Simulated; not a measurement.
What BLYP and PBE0 cost for GeSiNH8Cl

GeSiNH8Cl has 12 atoms, and is taken here as neutral and with spin multiplicity 1. A geometry optimisation at the PBE0/def2-SVP level (122 basis functions) needed 58 s, on 4 threads of an Arm Neoverse N1. Every run below took under a minute.

Neighbour distances at the start include: Ge–Cl 2.21 Å, Si–N 1.74 Å, Ge–H 1.53 to 1.54 Å, Si–H 1.49 to 1.50 Å. No bond of normal length joins GeH3Cl and SiNH5, which come within 2.57 Å. Geometry optimisation, computed with an electronic-structure code. Settings: def2-SVP (122 functions). PBE0 took 58 s on 4 threads of an Arm Neoverse N1. Result: energy −2885.15073 hartree, dipole 1.55 D.

Neighbour distances at the start include: Ge–Cl 2.20 Å, Si–N 1.77 Å, Ge–H 1.55 to 1.56 Å, Si–H 1.49 to 1.51 Å. No bond of normal length joins GeH3Cl and SiNH5, which come within 1.87 Å. Geometry optimisation, run with an electronic-structure code. Settings: def2-SVP (122 functions). BLYP took 41 s on 4 threads of an Arm Neoverse V2. Result: energy −2885.75582 hartree, dipole 1.42 D.

The PBE0 run was launched with:
    dft run input.yaml --threads 4 --pin off --max-ram 5120MiB --backend cpu --events-out ev --progress --plain --runs-dir out

Each time is the wall time of a single run on a host shared with other jobs, which makes it rough. The times of the program are those of a development build of December 2026. Unless noted, its times include a search for a lower state from other starts. Results belong to these settings; their convergence is not shown here.
